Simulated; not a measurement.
The cost of calculations on C3H4OS

C3H4OS has 9 atoms, and is taken here with a charge of +1 and with spin multiplicity 2. A run at the revPBE0-D3(BJ)-ATM/cc-pVDZ level (94 basis functions) took 6.0 s, on 2 threads of an Arm Neoverse V2.

Neighbour distances include: C–S 1.63 Å, C–O 1.33 Å, C–C 1.33 to 1.46 Å, O–H 0.97 Å. Single points, run with an electronic-structure code. Each one ran with 2 threads of an Arm Neoverse V2.

Method              Basis                       Energy (hartree)  Wall time  Notes
PBEsol              cc-pVTZ-DK (210 functions)  −589.27715        27 s       restricted open-shell; no search from other starts; also forces
revPBE0-D3(BJ)-ATM  cc-pVDZ (94 functions)      −589.66828        6.0 s      unrestricted

No cost ratio is given, since the runs differ in settings.

The revPBE0-D3(BJ)-ATM/cc-pVDZ run was launched with:
    dft run in.yaml --threads 2 --pin off --events-out ev --progress --plain --max-ram 4352MiB

Each time is the wall time of a single run on a shared host, where other jobs can slow it. The times of the program are those of a development build of December 2026. Unless noted, its times include a search for a lower state from other starts. Results belong to these settings; their convergence is not shown here.
